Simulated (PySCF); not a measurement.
# RaH8O4 at 4 levels of theory: results, times and hardware

RaH8O4 has 13 atoms, and is taken here with a charge of +2 and with spin multiplicity 1. A run at the CAM-B3LYP level (136 basis functions) took 6.1 s in PySCF, on 4 threads of an Arm Neoverse V1, building on an earlier run.

Neighbour distances: Ra–O 2.75 Å, O–H 0.97 Å. Single points with forces, computed with PySCF 2.14.0. Settings: Ra CRENBL with ECP78, O def2-SVP, H def2-SVP (136 functions); density fitting; started from an earlier run. Each run used 4 threads of an Arm Neoverse V1.

| Method | Energy (hartree) | HOMO–LUMO gap (eV) | Wall time |
| --- | --- | --- | --- |
| BP86 | −329.23070 | 6.97 | 4.8 s |
| TPSS | −329.20316 | 7.00 | 8.0 s |
| CAM-B3LYP | −329.05187 | 11.46 | 6.1 s |
| TPSSh | −329.17226 | 8.03 | 7.8 s |

No ratio to BP86 is drawn for TPSS, CAM-B3LYP or TPSSh, because of a start from an earlier run.

The CAM-B3LYP run was launched with `OMP_NUM_THREADS=4 python run.py`.

Each time is the wall time of a single run on a shared host, where other jobs can slow it. The results hold for the settings shown, and need not be converged.
